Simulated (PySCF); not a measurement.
# C2H3NPr at 2 levels of theory: results, times and hardware

C2H3NPr has 7 atoms, and is taken here with a charge of +3 and with spin multiplicity 1. A run at the CAM-B3LYP level (90 basis functions) needed 4.2 s in PySCF, on 2 threads of an Arm Neoverse V2, building on an earlier run. Every run below took under ten seconds.

Neighbour distances include: Pr–N 2.23 Å, Pr–C 3.42 Å, C–N 1.19 Å, C–C 1.40 Å. Single points with forces, run with PySCF 2.14.0. Settings: Pr lcecp-1-SVP with ECP48, N def2-SVP, C def2-SVP, H def2-SVP (90 functions); density fitting; 2 f electrons in the core, outside the multiplicity; started from an earlier run. Each run used 2 threads of an Arm Neoverse V2.

| Method | Energy (hartree) | HOMO–LUMO gap (eV) | Wall time |
| --- | --- | --- | --- |
| BP86 | −164.37071 | 3.64 | 3.8 s |
| CAM-B3LYP | −164.20543 | 7.85 | 4.2 s |

No cost ratio is given, because of a start from an earlier run.

The CAM-B3LYP run was launched with `OMP_NUM_THREADS=2 python run.py`.

Times are wall-clock times, each measured once on a shared host, where other jobs can slow it. The results hold for the settings shown, and need not be converged.
